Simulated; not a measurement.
# What PBE and PBE0 cost for In2S3

In2S3 has 5 atoms, and is taken here as neutral and with spin multiplicity 3, which need not be its ground state. A run at the PBE0-D4/def2-TZVPD level (250 basis functions) finished in 68 s, on 4 threads of an Arm Neoverse V2. Every run below took under five minutes.

Neighbour distances: In–In 3.32 Å, In–S 2.33 to 2.56 Å. Single points, run with an electronic-structure code. Settings: def2-TZVPD (250 functions); unrestricted; no search from other starts; core potential. Each one ran with 4 threads of an Arm Neoverse V2.
- PBE-D4 (started from an earlier run): 10 s; energy −1574.50794 hartree
- r²SCAN-D4 (started from an earlier run): 35 s; energy −1575.06552 hartree
- PBE0-D4: 68 s; energy −1574.58904 hartree

No ratio to PBE-D4 is drawn for r²SCAN-D4 or PBE0-D4, because of different settings or a start from an earlier run.

The PBE0-D4 run was launched with `dft run in.yaml --threads 4 --pin off --events-out ev --progress --plain --max-ram 4787MiB`.

Times are wall-clock times, each measured once on a shared host, where other jobs can slow it. The times of the program are those of a development build of December 2026. Results belong to these settings; their convergence is not shown here.
